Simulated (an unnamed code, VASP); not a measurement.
AgAl at 6 levels of theory: results, times and hardware

The system is a crystal of composition AgAl. A relaxation of cell and atoms at the B3LYP level (2 atoms, 5×5×4 k mesh) needed 41 s in the unnamed code, on one NVIDIA H100 GPU and 2 threads of an AMD EPYC 7R13 (Zen 3).

Starting cell: 2 atoms, space group P4/mmm, edges of 2.912, 2.912 and 4.011 Å, angles of 90°, 17.01 Å³ per atom. Relaxations of cell and atoms, run with the unnamed code. Settings: plane waves to 420 eV with PAW; no spin polarisation.

Method  k mesh  Relaxed volume (Å³/atom)  Gap (eV)  Wall time  Hardware                                            Notes
PBE     9×9×7   16.90                     none      6.4 s      2 threads, Arm Neoverse V1
HF      5×5×4   18.83                     none      4.3 min    1 × NVIDIA H100 + 2 threads, AMD EPYC 7R13 (Zen 3)  also fields on a grid
B3LYP   5×5×4   17.54                     none      41 s       1 × NVIDIA H100 + 2 threads, AMD EPYC 7R13 (Zen 3)  also fields on a grid
HSE06   5×5×4   16.61                     none      37 s       2 threads, Arm Neoverse V1                          also fields on a grid
PBE0    5×5×4   16.56                     none      27 s       1 × NVIDIA H100 + 2 threads, AMD EPYC 7R13 (Zen 3)

No ratio to PBE is drawn for B3LYP, HSE06 or PBE0, since the runs differ in hardware or settings.

Starting cell: 2 atoms, space group P4/mmm, edges of 2.856, 2.856 and 4.139 Å, angles of 90°, 16.88 Å³ per atom. Relaxations of cell and atoms, computed with VASP 6.6.1. Settings: plane waves to 600 eV with PAW (Ag, Al); a 9×9×7 k mesh; no spin polarisation. Each run used 1 MPI rank on an Intel Xeon Platinum 8488C (Sapphire Rapids).

Method  Relaxed volume (Å³/atom)  Gap (eV)
PBE     16.86                     none
SCAN    16.02                     none

The cell relaxes to 16.02 Å³ per atom with SCAN, against 16.86 with PBE.

The SCAN run was launched with:
    mpirun -np 1 vasp_std > vasp.out

Times are wall-clock times, each measured once on a shared host, where other jobs can slow it. Other jobs may have used the GPU too. The unnamed code was a development build of December 2026, and later builds may differ in speed. The results hold for the settings shown, and need not be converged.
